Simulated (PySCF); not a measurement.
# The cost of calculations on C6H3NO3

C6H3NO3 (SMILES N#Cc1ccc(C(=O)O)o1) has 13 atoms, and is taken here as neutral and with spin multiplicity 1. An NMR calculation at the PBE0/pcSseg-1 level (185 basis functions) needed 29 s in PySCF, on 1 thread of an Arm Neoverse V2. Every run below took under a minute.

Neighbour distances include: C–O 1.20 to 1.34 Å, C–N 1.15 Å, C–C 1.38 to 1.47 Å, O–H 0.97 Å. NMR calculations, run with PySCF 2.14.0 (with in-house routines). Settings: density fitting. Each one ran with 1 thread of an Arm Neoverse V2.

| Method | Basis | Mean C shielding (ppm) | Mean H shielding (ppm) | HOMO–LUMO gap (eV) | Wall time | Notes |
| --- | --- | --- | --- | --- | --- | --- |
| LDA | pcSseg-1 (185 functions) | 40.9 | 23.43 | 3.56 | 13 s | continuum solvent, methanol |
| PBE | 6-31G-J (132 functions) | 53.3 | 25.42 | 3.65 | 15 s | continuum solvent, acetonitrile |
| PBE0 | pcSseg-1 (185 functions) | 49.0 | 24.47 | 5.38 | 29 s | also field gradients |

No ratio to PBE/6-31G-J is drawn for PBE0/pcSseg-1, since the runs differ in settings.

Each time is the wall time of a single run on a shared host, where other jobs can slow it. Results belong to these settings; their convergence is not shown here.
